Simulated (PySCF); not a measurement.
Timings for C6H7NOS: X3LYP and PBE0

C6H7NOS (SMILES CNc1coccc1=S) has 16 atoms, and is taken here as neutral and with spin multiplicity 1. An NMR calculation at the PBE0/pcSseg-1 level (195 basis functions) took 40 s in PySCF, on 1 thread of an Arm Neoverse V2. Every run below took under a minute.

Neighbour distances include: C–S 1.66 Å, C–O 1.33 to 1.35 Å, C–N 1.35 to 1.43 Å, C–C 1.36 to 1.45 Å. NMR calculations, run with PySCF 2.14.0 (with in-house routines). Settings: density fitting. Each run used 1 thread of an Arm Neoverse V2.

Method  Basis                     Mean C shielding (ppm)  Mean H shielding (ppm)  HOMO–LUMO gap (eV)  Wall time  Notes
PBE0    pcSseg-1 (195 functions)  56.4                    26.53                   4.06                40 s       also field gradients, a triplet excitation and fields on a grid
X3LYP   6-31G (99 functions)      73.8                    27.67                   3.80                12 s       continuum solvent, acetone

No ratio is drawn from the two times, since the runs differ in settings.

Times are wall-clock times, each measured once on a host shared with other jobs, which makes it rough. The results hold for the settings shown, and need not be converged.
